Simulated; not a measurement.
# What PBE and PBE0 cost for MoH2O4

MoH2O4 has 7 atoms, and is taken here with a charge of −1 and with spin multiplicity 2. A run at the PBE0-D4/def2-TZVPD level (218 basis functions) finished in 13 s, on 2 threads of an Arm Neoverse V1, building on an earlier run. Every run below took under a minute.

Neighbour distances: Mo–O 1.68 to 1.94 Å, O–O 1.43 Å, Mo–H 1.69 Å, O–H 0.98 Å. Single points, computed with an electronic-structure code. Settings: def2-TZVPD (218 functions); unrestricted; no search from other starts; core potential; started from an earlier run. Each run used 2 threads of an Arm Neoverse V1.

| Method | Energy (hartree) | Wall time |
| --- | --- | --- |
| PBE-D4 | −370.27518 | 9.0 s |
| r²SCAN-D4 | −370.42935 | 19 s |
| PBE0-D4 | −370.18935 | 13 s |

No ratio to PBE-D4 is drawn for r²SCAN-D4 or PBE0-D4, because of a start from an earlier run. The highest filled level lies above zero in at least one run, where the extra charge is then held only by the finite basis.

The PBE0-D4 run was launched with `dft run in.yaml --threads 2 --pin off --events-out ev --progress --plain --max-ram 4352MiB`.

Times are wall-clock times, each measured once on a host shared with other jobs, which makes it rough. The program was a development build of December 2026, and later builds may differ in speed. Results belong to these settings; their convergence is not shown here.
